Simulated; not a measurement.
# TaP3 at 2 levels of theory: results, times and hardware

The system is a crystal of composition TaP3. A run at the r²SCAN level (8 atoms, 10×10×6 k mesh) needed 4.4 min, on 1 thread of an Intel Xeon Platinum 8375C (Ice Lake). Every run below took under five minutes.

Cell: 8 atoms, space group Cmcm, edges of 8.121, 8.121 and 4.885 Å, angles of 90°, 90° and 155.9°, 16.46 Å³ per atom. Single points with forces, stress, bands on a path, DOS, Bader charges, populations and fields on a grid, computed with an electronic-structure code. Settings: a 10×10×6 k mesh; no spin polarisation. Each one ran with 1 thread of an Intel Xeon Platinum 8375C (Ice Lake).
- PBE (plane waves to 420 eV with PAW): 2.9 min; no gap, pressure 0.0 GPa, largest force 0.005 eV/Å
- r²SCAN (plane waves to 500 eV with PAW): 4.4 min; no gap, pressure −1.3 GPa, largest force 0.139 eV/Å

No ratio is drawn from the two times, since the runs differ in settings.

The r²SCAN run was launched with `dft run input.yaml --threads 1 --pin off --max-ram 2560MiB --backend cpu --events-out ev --progress --plain --runs-dir out`.

Times are wall-clock times, each measured once on a host shared with other jobs, which makes it rough. The times of the program are those of a development build of December 2026. The results hold for the settings shown, and need not be converged.
